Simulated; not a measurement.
# The cost of calculations on RbCd13

The system is a periodic cell of composition RbCd13. A relaxation of cell and atoms at the r²SCAN level (28 atoms, 4×4×4 k mesh) took 3.8 min, on 4 threads of an Arm Neoverse V1. Every run below took under ten minutes.

Starting cell: 28 atoms, space group Fm-3c, edges of 9.829 Å, angles of 60°, 23.98 Å³ per atom. Relaxations of cell and atoms, run with an electronic-structure code. Settings: no spin polarisation.

| Method | Basis | k mesh | Relaxed volume (Å³/atom) | Gap (eV) | Wall time | Hardware | Notes |
| --- | --- | --- | --- | --- | --- | --- | --- |
| PBE | PAW, 420 eV | 6×6×6 | 25.11 | none | 6.6 min | 4 threads, Arm Neoverse V2 | also fields on a grid |
| r²SCAN | PAW, 500 eV | 4×4×4 | 23.83 | none | 3.8 min | 4 threads, Arm Neoverse V1 |  |

No ratio is drawn from the two times, since the runs differ in hardware and settings.

The r²SCAN run was launched with `dft run input.yaml --threads 4 --pin off --max-ram 8192MiB --backend cpu --events-out ev --progress --plain --runs-dir out`.

Times are wall-clock times, each measured once on a shared host, where other jobs can slow it. The program was a development build of December 2026, and later builds may differ in speed. The results hold for the settings shown, and need not be converged.
